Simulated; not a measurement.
# C6H4FNO: results and run times by method

C6H4FNO (SMILES C#CCc1cnc(F)o1) has 13 atoms, and is taken here as neutral and with spin multiplicity 1. A run at the r²SCAN-D4/def2-SVP level (146 basis functions) took 2.0 s, on 4 threads of an Arm Neoverse V2.

Neighbour distances include: C–F 1.31 Å, C–O 1.33 to 1.37 Å, C–N 1.28 to 1.37 Å, C–C 1.20 to 1.49 Å. Single points, computed with an electronic-structure code. Each one ran with 4 threads of an Arm Neoverse V2.

| Method | Basis | Energy (hartree) | Wall time | Notes |
| --- | --- | --- | --- | --- |
| r²SCAN-D4 | def2-SVP (146 functions) | −460.17526 | 2.0 s | no search from other starts |
| HF | STO-3G (49 functions) | −452.27175 | 0.22 s |  |

No ratio is drawn from the two times, since the runs differ in settings.

The r²SCAN-D4/def2-SVP run was launched with `dft run input.yaml --threads 4 --pin off --max-ram 7830MiB --events-out events.jsonl --progress --plain --runs-dir runs`.

Times are wall-clock times, each measured once on a host shared with other jobs, which makes it rough. The times of the program are those of a development build of December 2026. Unless noted, its times include a search for a lower state from other starts. The results hold for the settings shown, and need not be converged.
